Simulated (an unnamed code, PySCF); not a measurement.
# C3H7GeNO2: results and run times by method

C3H7GeNO2 (SMILES C=NC1C[O][GeH2][O]1) has 14 atoms, and is taken here as neutral and with spin multiplicity 1. A run at the CCSD(T)/def2-SVP level (151 basis functions) needed 64 s in the unnamed code, on 2 threads of an Intel Xeon at 2.7 GHz.

Neighbour distances include: Ge–O 1.78 to 1.80 Å, C–O 1.41 Å, C–N 1.26 to 1.44 Å, C–C 1.55 Å. Single points, computed with the unnamed code. Hardware for each run: 2 threads of an Intel Xeon at 2.7 GHz.

| Method | Basis | Energy (hartree) | Correlation energy (hartree) | Wall time | Notes |
| --- | --- | --- | --- | --- | --- |
| MP2 | def2-TZVPP (332 functions) | −2398.76337 | −1.41233 | 20 s | 15 frozen orbitals |
| CCSD(T) | def2-SVP (151 functions) | −2397.94098 | −1.23759 | 64 s | 15 frozen orbitals |

No cost ratio is given, since the runs differ in settings.

Neighbour distances include: Ge–O 1.78 to 1.80 Å, C–O 1.41 Å, C–N 1.26 to 1.44 Å, C–C 1.55 Å. TDDFT calculation with polarisability, computed with PySCF 2.14.0 (with in-house routines). Settings: def2-SVPD (220 functions); density fitting; continuum solvent, acetone; CAM-B3LYP (6 singlets). Result: lowest singlet excitation 5.20 eV, HOMO–LUMO gap 9.70 eV.

Another geometry was used too. Neighbour distances include: Ge–O 1.77 Å, C–O 1.41 Å, C–N 1.25 to 1.42 Å, C–C 1.55 Å. Single point, computed with the unnamed code. Settings: def2-SVP (151 functions); no search from other starts. r²SCAN-D4 took 3.3 s on 2 threads of an Intel Xeon at 2.7 GHz. Result: energy −2400.03894 hartree.

The CCSD(T)/def2-SVP run was launched with `dft run input.yaml --threads 2 --pin off --max-ram 5220MiB --events-out events.jsonl --progress --plain --runs-dir runs`.

Times are wall-clock times, each measured once on a host shared with other jobs, which makes it rough. The unnamed code was a development build of December 2026, and later builds may differ in speed. Unless noted, its times include a search for a lower state from other starts. The results hold for the settings shown, and need not be converged.
